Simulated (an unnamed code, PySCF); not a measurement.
# CH7BO2Si at 3 levels of theory: results, times and hardware

CH7BO2Si has 12 atoms, and is taken here with a charge of +1 and with spin multiplicity 2.

Neighbour distances include: Si–O 1.66 Å, C–O 1.38 to 1.41 Å, B–O 1.35 Å, Si–H 1.48 to 1.49 Å. Single points, computed with the unnamed code. Settings: unrestricted. Hardware for each run: 1 thread of an Arm Neoverse V1.

| Method | Basis | Energy (hartree) | Wall time |
| --- | --- | --- | --- |
| HF | 3-21G (63 functions) | −502.24156 | 5.4 s |
| B3LYP | 6-31G* (93 functions) | −506.77707 | 42 s |

No cost ratio is given, since the runs differ in settings.

The geometry is the same as above. Single point, run with PySCF 2.14.0. Settings: cc-pVDZ (109 functions); unrestricted; B2PLYP (9 frozen orbitals). Result: energy −506.41608 hartree.

The B2PLYP/cc-pVDZ run was launched with `OMP_NUM_THREADS=1 python run.py`.

Times are wall-clock times, each measured once on a shared host, where other jobs can slow it. The times of the unnamed code are those of a development build of December 2026. Unless noted, its times include a search for a lower state from other starts. Results belong to these settings; their convergence is not shown here.
